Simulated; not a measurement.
# C3H4Ca at 2 levels of theory: results, times and hardware

C3H4Ca has 8 atoms, and is taken here as neutral and with spin multiplicity 1. A run at the r²SCAN-D4/def2-SVP level (86 basis functions) needed 3.6 s, on 2 threads of an Intel Xeon at 2.5 GHz (Skylake/Cascade Lake).

Neighbour distances: Ca–C 2.43 Å, C–C 1.35 Å, C–H 1.08 to 1.09 Å. Single points, run with an electronic-structure code. Hardware for each run: 2 threads of an Intel Xeon at 2.5 GHz (Skylake/Cascade Lake).
- r²SCAN-D4 (def2-SVP, 86 functions; no search from other starts): 3.6 s; energy −793.89902 hartree, HOMO–LUMO gap 0.35 eV
- HF (STO-3G, 32 functions): 0.45 s; energy −784.33141 hartree

No cost ratio is given, since the runs differ in settings.

The r²SCAN-D4/def2-SVP run was launched with `dft run input.yaml --threads 2 --pin off --max-ram 4350MiB --events-out events.jsonl --progress --plain --runs-dir runs`.

Each time is the wall time of a single run on a host shared with other jobs, which makes it rough. The times of the program are those of a development build of December 2026. Unless noted, its times include a search for a lower state from other starts. The results hold for the settings shown, and need not be converged.
